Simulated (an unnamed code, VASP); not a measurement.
What r²SCAN cost for Rb2CdI4

The system is a crystal of composition Rb2CdI4. A relaxation of cell and atoms at the r²SCAN+rVV10 level (7 atoms, 4×4×4 k mesh) finished in 2.7 h in VASP, with 1 MPI rank on an Intel Xeon (Emerald Rapids).

Starting cell: 7 atoms, space group I-4, edges of 7.434 Å, angles of 109.3°, 109.3° and 109.7°, 45.17 Å³ per atom. Relaxation of cell and atoms, run with VASP 6.6.1. Settings: plane waves to 550 eV with PAW (Cd, I, Rb_sv); a 4×4×4 k mesh; no spin polarisation. r²SCAN+rVV10 took 2.7 h with 1 MPI rank on an Intel Xeon (Emerald Rapids). Result: relaxed volume 44.87 Å³/atom, gap 3.22 eV.

The time of r²SCAN+rVV10 includes a first relaxation with PBE, which took 39 min.

Starting cell: 7 atoms, space group I-4, edges of 8.462 Å, angles of 131°, 131° and 71.8°, 48.25 Å³ per atom. Relaxation of cell and atoms, computed with the unnamed code. Further output: fields on a grid. Settings: plane waves to 420 eV with PAW; a 4×4×4 k mesh; no spin polarisation; PBEsol. Result: relaxed volume 45.17 Å³/atom, gap 2.85 eV.

Each step of the r²SCAN+rVV10 run was launched with:
    mpirun -np 1 vasp_std > vasp.out

Times are wall-clock times, each measured once on a host shared with other jobs, which makes it rough. The unnamed code was a development build of December 2026. Gaps are read on the k mesh, which can miss the band edges. Results belong to these settings; their convergence is not shown here.
